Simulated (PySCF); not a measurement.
# C4H4F3O at 3 levels of theory: results, times and hardware

C4H4F3O (SMILES CC(F)(F)C(F)C#[O+]) has 12 atoms, and is taken here with a charge of +1 and with spin multiplicity 1. An NMR calculation at the B3LYP/pcSseg-1 level (156 basis functions) finished in 19 s in PySCF, on 1 thread of an Arm Neoverse V1. Every run below took under a minute.

Neighbour distances: C–F 1.33 to 1.35 Å, C–O 1.11 Å, C–C 1.41 to 1.66 Å, C–H 1.09 to 1.11 Å. NMR calculations, run with PySCF 2.14.0 (with in-house routines). Settings: pcSseg-1 (156 functions); density fitting. Each run used 1 thread of an Arm Neoverse V1.

| Method | Mean C shielding (ppm) | Mean H shielding (ppm) | HOMO–LUMO gap (eV) | Wall time | Notes |
| --- | --- | --- | --- | --- | --- |
| OPBE | 86.3 | 27.77 | 3.48 | 25 s |  |
| B3LYP | 77.9 | 28.00 | 5.54 | 19 s | also field gradients |
| PBE0 | 84.2 | 27.89 | 6.07 | 24 s | also field gradients and fields on a grid |

No ratio to OPBE is drawn for B3LYP or PBE0, since the runs differ in settings.

Times are wall-clock times, each measured once on a shared host, where other jobs can slow it. The results hold for the settings shown, and need not be converged.
